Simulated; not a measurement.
What PBE and PBE0 cost for C5H5N

C5H5N has 11 atoms, and is taken here with a charge of +1 and with spin multiplicity 2. A run at the PBE0-D4/def2-SVP level (109 basis functions) took 3.5 s, on 4 threads of an Arm Neoverse N1.

Neighbour distances: C–N 1.30 Å, C–C 1.39 to 1.40 Å, C–H 1.08 Å. Single points, run with an electronic-structure code. Settings: unrestricted. Each run used 4 threads of an Arm Neoverse N1.

Method     Basis                     Energy (hartree)  Wall time  Notes
LDA        def2-TZVPP                −245.81499        5.4 s
PBE-D4     def2-TZVPP                −247.74145        9.8 s
r²SCAN-D4  def2-TZVPP                −247.90708        18 s
B3LYP-D4   def2-TZVPP                −248.06214        15 s
PBE0-D4    def2-SVP (109 functions)  −247.48794        3.5 s
ωB97M-V    def2-TZVPP                −247.94058        36 s
B2PLYP     def2-TZVPP                −247.82796        19 s       6 frozen orbitals

No ratio to PBE-D4/def2-TZVPP is drawn for the higher levels, because of different settings or searches for a lower state.

The PBE0-D4/def2-SVP run was launched with:
    dft run input.yaml --threads 4 --pin off --max-ram 10240MiB --backend cpu --events-out ev --progress --plain --runs-dir out

Each time is the wall time of a single run on a host shared with other jobs, which makes it rough. The times of the program are those of a development build of December 2026. Unless noted, its times include a search for a lower state from other starts. The results hold for the settings shown, and need not be converged.
